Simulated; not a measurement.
# GaNH3Cl3 at 2 levels of theory: results, times and hardware

GaNH3Cl3 (SMILES [NH3+][Ga-]([Cl])([Cl])[Cl]) has 8 atoms, and is taken here as neutral and with spin multiplicity 3, which need not be its ground state. A run at the r²SCAN0/def2-mTZVP level (130 basis functions) needed 47 s, on 4 threads of an Arm Neoverse V2.

Neighbour distances: Ga–Cl 2.15 Å, Ga–N 2.07 Å, N–H 1.02 Å. Single point with forces, run with an electronic-structure code. Settings: def2-mTZVP (130 functions); unrestricted. r²SCAN0 took 47 s on 4 threads of an Arm Neoverse V2. Result: energy −3361.85680 hartree, dipole 5.61 D.

Another geometry was used too. Neighbour distances: Ga–Cl 2.10 Å, Ga–N 2.28 Å, N–H 1.02 Å. Single point, computed with an electronic-structure code. Settings: def2-SVP (115 functions); unrestricted; no search from other starts. r²SCAN-D4 took 7.2 s on 2 threads of an Arm Neoverse V2. Result: energy −3361.14172 hartree.

The r²SCAN0/def2-mTZVP run was launched with `dft run in.yaml --threads 4 --pin off --events-out ev --progress --plain --max-ram 10444MiB`.

Times are wall-clock times, each measured once on a shared host, where other jobs can slow it. The times of the program are those of a development build of December 2026. Unless noted, its times include a search for a lower state from other starts. Results belong to these settings; their convergence is not shown here.
